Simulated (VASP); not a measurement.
# YSCl at 2 levels of theory: results, times and hardware

The system is a crystal of composition YSCl. A run at the r²SCAN level (6 atoms, 6×6×4 k mesh) needed 4.6 min in VASP, with 1 MPI rank on an Intel Xeon. Every run below took under five minutes.

Cell: 6 atoms, space group P4/nmm, edges of 4.152, 4.152 and 7.329 Å, angles of 90°, 21.06 Å³ per atom. Single point with forces and stress, computed with VASP 6.6.1. Settings: plane waves to 520 eV with PAW (Cl, S, Y_sv); a 6×6×4 k mesh; no spin polarisation. PBE took 78 s with 1 MPI rank on an Intel Xeon 6975P-C (Granite Rapids). Result: gap 1.39 eV, pressure 0.4 GPa, largest force 0.037 eV/Å.

Another cell: 6 atoms, space group P4/nmm, edges of 4.222, 4.222 and 7.136 Å, angles of 90°, 21.20 Å³ per atom. Single point with forces and stress, computed with VASP 6.6.1. Settings: plane waves to 550 eV with PAW (Cl, S, Y_sv); a 6×6×4 k mesh; no spin polarisation. r²SCAN took 4.6 min with 1 MPI rank on an Intel Xeon. Result: gap 2.66 eV, pressure 17.0 GPa, largest force 4.328 eV/Å.

The forces show that the atoms are well away from equilibrium. The time of r²SCAN includes a first step with PBE, which took 84 s.

Each step of the r²SCAN run was launched with `mpirun -np 1 vasp_std > vasp.out`.

Each time is the wall time of a single run on a host shared with other jobs, which makes it rough. Gaps are read on the k mesh, which can miss the band edges. The results hold for the settings shown, and need not be converged.
